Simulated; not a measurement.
# LiAlSiNH5 at 6 levels of theory: results, times and hardware

LiAlSiNH5 has 9 atoms, and is taken here as neutral and with spin multiplicity 1. A run at the CCSD(T)/def2-TZVPP level (204 basis functions) took 53 s, on 2 threads of an Arm Neoverse V1.

Neighbour distances include: Al–Si 2.37 Å, Si–N 1.68 Å, Al–N 1.75 Å, Li–Si 2.78 Å. No bond of normal length joins LiAlSiNH3 and H2, which come within 2.47 Å. Single points, computed with an electronic-structure code. Settings: def2-TZVPP (204 functions). Hardware for each run: 2 threads of an Arm Neoverse V1.

| Method | Energy (hartree) | Correlation energy (hartree) | HOMO–LUMO gap (eV) | Wall time | Notes |
| --- | --- | --- | --- | --- | --- |
| PBE-D4 | −596.80295 | – | – | 2.5 s |  |
| r²SCAN-D4 | −597.08851 | – | – | 5.5 s |  |
| B3LYP-D4 | −597.24204 | – | – | 3.3 s |  |
| PBE0-D4 | −596.85405 | – | 3.31 | 3.5 s |  |
| ωB97M-V | −597.09277 | – | – | 13 s |  |
| CCSD(T) | −596.16636 | −0.55141 | – | 53 s | 11 frozen orbitals |

At the same numerical settings on the same kind of machine, r²SCAN-D4 took about 2.2 times as long as PBE-D4, ωB97M-V about 5.0 times and CCSD(T) about 21 times.

The CCSD(T) run was launched with `dft run in.yaml --threads 2 --pin off --events-out ev --progress --plain --max-ram 4352MiB`.

Times are wall-clock times, each measured once on a host shared with other jobs, which makes it rough. The times of the program are those of a development build of December 2026. Unless noted, its times include a search for a lower state from other starts. The results hold for the settings shown, and need not be converged.
